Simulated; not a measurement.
# GaAsH2 at 12 levels of theory: results, times and hardware

GaAsH2 has 4 atoms, and is taken here as neutral and with spin multiplicity 1. A run at the CCSDTQ/cc-pVDZ level (64 basis functions) took 10 s, on one NVIDIA H100 GPU and 2 threads of an AMD EPYC 7R13 (Zen 3). Every run below took under a minute.

Neighbour distances: Ga–As 2.22 Å, As–H 1.55 Å, Ga–H 1.56 Å. Single points, run with an electronic-structure code.

| Method | Basis | Energy (hartree) | Correlation energy (hartree) | HOMO–LUMO gap (eV) | Wall time | Hardware | Notes |
| --- | --- | --- | --- | --- | --- | --- | --- |
| PBE | cc-pVDZ (64 functions) | −4161.21888 | – | 2.41 | 1.5 s | 1 thread, AMD EPYC 7R13 (Zen 3) |  |
| r²SCAN | cc-pVDZ (64 functions) | −4161.82321 | – | – | 2.4 s | 1 thread, AMD EPYC 7R13 (Zen 3) |  |
| HF | cc-pVDZ (64 functions) | −4158.52453 | – | – | 2.3 s | 1 thread, AMD EPYC 7R13 (Zen 3) | unrestricted |
| B3LYP | cc-pVDZ (64 functions) | −4161.94284 | – | – | 1.8 s | 1 thread, AMD EPYC 7R13 (Zen 3) |  |
| PBE0 | cc-pVDZ (64 functions) | −4161.32232 | – | 4.01 | 1.8 s | 1 thread, AMD EPYC 7R13 (Zen 3) |  |
| ωB97M-V | cc-pVDZ (64 functions) | −4161.61087 | – | 7.64 | 6.5 s | 1 thread, AMD EPYC 7R13 (Zen 3) |  |
| B2PLYP | cc-pVDZ (64 functions) | −4161.00478 | – | – | 2.6 s | 1 thread, AMD EPYC 7R13 (Zen 3) | 28 frozen orbitals |
| RPA@PBE | cc-pVDZ (64 functions) | −4158.80237 | −0.31524 | – | 1.8 s | 1 thread, AMD EPYC 7R13 (Zen 3) | 28 frozen orbitals |
| CCSD(T) | cc-pVDZ (64 functions) | −4158.72626 | −0.20173 | – | 1.6 s | 1 thread, AMD EPYC 7R13 (Zen 3) | 28 frozen orbitals |
| CCSD(T) | cc-pVTZ (114 functions) | −4158.91352 | −0.24363 | – | 13 s | 1 thread, AMD EPYC 7R13 (Zen 3) | 28 frozen orbitals; also forces |
| BCCD(T) | cc-pVDZ (64 functions) | −4158.72622 | −0.20169 | – | 1.6 s | 1 thread, AMD EPYC 7R13 (Zen 3) | 28 frozen orbitals |
| CCSDT(Q) | cc-pVDZ (64 functions) | −4158.72796 | −0.20342 | – | 5.5 s | 1 thread, AMD EPYC 7R13 (Zen 3) | 28 frozen orbitals |
| CCSDTQ | cc-pVDZ (64 functions) | −4158.72793 | −0.20339 | – | 10 s | 1 × NVIDIA H100 + 2 threads, AMD EPYC 7R13 (Zen 3) | 28 frozen orbitals |

On like hardware and at like settings, RPA@PBE/cc-pVDZ took about 1.2 times as long as PBE/cc-pVDZ, CCSD(T)/cc-pVDZ about 1.1 times and CCSDT(Q)/cc-pVDZ about 3.7 times. No ratio to PBE/cc-pVDZ is drawn for CCSD(T)/cc-pVTZ or CCSDTQ/cc-pVDZ, since the runs differ in hardware or settings. CCSDTQ/cc-pVDZ lies 1.67 millihartree below CCSD(T)/cc-pVDZ.

The CCSDTQ/cc-pVDZ run was launched with `dft run in.yaml --threads 2 --pin off --events-out ev --progress --plain --max-ram 24576MiB --backend cuda --devices 0, --max-vram 18GiB`.

Times are wall-clock times, each measured once on a host shared with other jobs, which makes it rough. Other jobs may have used the GPU too. The times of the program are those of a development build of December 2026. Unless noted, its times include a search for a lower state from other starts. Results belong to these settings; their convergence is not shown here.
